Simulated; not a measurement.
# Timings for CdGa15N15: PBE, HSE06 and more

The system is a supercell of composition CdGa15N15 with a charge of +2 per cell. A run at the HSE06 level (31 atoms, 1×1×1 shifted k mesh) finished in 43 s, on 8 threads of an Arm Neoverse V2, building on an earlier run.

Cell: 31 atoms, edges of 6.437, 6.437 and 10.487 Å, angles of 90°, 90° and 120°, 12.14 Å³ per atom. Single points with forces, run with an electronic-structure code. Settings: a 1×1×1 shifted k mesh; no spin polarisation. Hardware for each run: 8 threads of an Arm Neoverse V2.

| Method | Basis | Gap (eV) | Largest force (eV/Å) | Wall time | Notes |
| --- | --- | --- | --- | --- | --- |
| LDA | PAW (an earlier set), 420 eV | 1.46 | 0.522 | 4.0 s |  |
| PBE | PAW (an earlier set), 550 eV | 1.51 | 0.027 | 5.2 s |  |
| r²SCAN | PAW (an earlier set), 500 eV | 1.72 | 0.219 | 6.8 s |  |
| HSE06 | PAW (an earlier set), 420 eV | 2.47 | 0.349 | 43 s | started from an earlier run; also populations and analysis of states |

No ratio to PBE is drawn for r²SCAN or HSE06, since the runs differ in settings. From LDA to HSE06 the gap goes from 1.46 to 2.47 eV. At one k point in this cell, the results of HSE06 may be off.

The HSE06 run was launched with `dft run input.yaml --threads 8 --pin off --max-ram 19783MiB --backend cpu --events-out ev --progress --plain --runs-dir out`.

Times are wall-clock times, each measured once on a host shared with other jobs, which makes it rough. The times of the program are those of a development build of December 2026. Gaps lie between the cell's highest filled and lowest empty level on the k mesh. The 1×1×1 mesh is coarse, and a denser one would cost more. Results belong to these settings; their convergence is not shown here.
